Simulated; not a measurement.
What PBE and CCSD(T) cost for Ru2O6

Ru2O6 has 8 atoms, and is taken here as neutral and with spin multiplicity 1. A run at the CCSD(T)/def2-SVP level (146 basis functions) finished in 2.4 min, on 4 threads of an Arm Neoverse V2, building on an earlier run. Every run below took under five minutes.

Neighbour distances: Ru–Ru 2.45 Å, Ru–O 1.62 to 1.86 Å, O–O 1.33 to 1.43 Å. Single points, computed with an electronic-structure code. Settings: no search from other starts. Hardware for each run: 4 threads of an Arm Neoverse V2.

Method        Basis                      Energy (hartree)  Correlation energy (hartree)  HOMO–LUMO gap (eV)  Dipole (D)  Wall time  Notes
PBE-D4        def2-TZVP (266 functions)  −640.90606        –                             1.06                1.72        4.2 s      core potential; started from an earlier run; also forces
r²SCAN-D4     def2-TZVP (266 functions)  −641.11386        –                             1.35                –           7.5 s      core potential; started from an earlier run
HF            STO-3G (84 functions)      −9238.36563       –                             10.37               –           1.5 s
CAM-B3LYP-D4  def2-TZVP (266 functions)  −640.92012        –                             6.03                –           9.0 s      core potential; started from an earlier run
LC-ωPBE       def2-TZVP (266 functions)  −640.86759        –                             8.40                –           5.5 s      core potential; started from an earlier run
PBE0-D4       def2-TZVP (266 functions)  −640.67285        –                             3.50                –           8.0 s      core potential; started from an earlier run
PBE-QIDH      def2-TZVP (266 functions)  −640.37982        –                             –                   –           12 s       6 frozen orbitals; core potential; started from an earlier run
MP2           def2-TZVP (266 functions)  −639.84632        −2.71125                      –                   –           42 s       6 frozen orbitals; core potential; started from an earlier run
CCSD(T)       def2-SVP (146 functions)   −638.66037        −2.16636                      –                   –           2.4 min    6 frozen orbitals; core potential; started from an earlier run

No ratio to PBE-D4/def2-TZVP is drawn for the higher levels, since the runs differ in settings.

The CCSD(T)/def2-SVP run was launched with:
    dft run in.yaml --threads 4 --pin off --events-out ev --progress --plain --max-ram 4787MiB

Each time is the wall time of a single run on a shared host, where other jobs can slow it. The program was a development build of December 2026, and later builds may differ in speed. The results hold for the settings shown, and need not be converged.
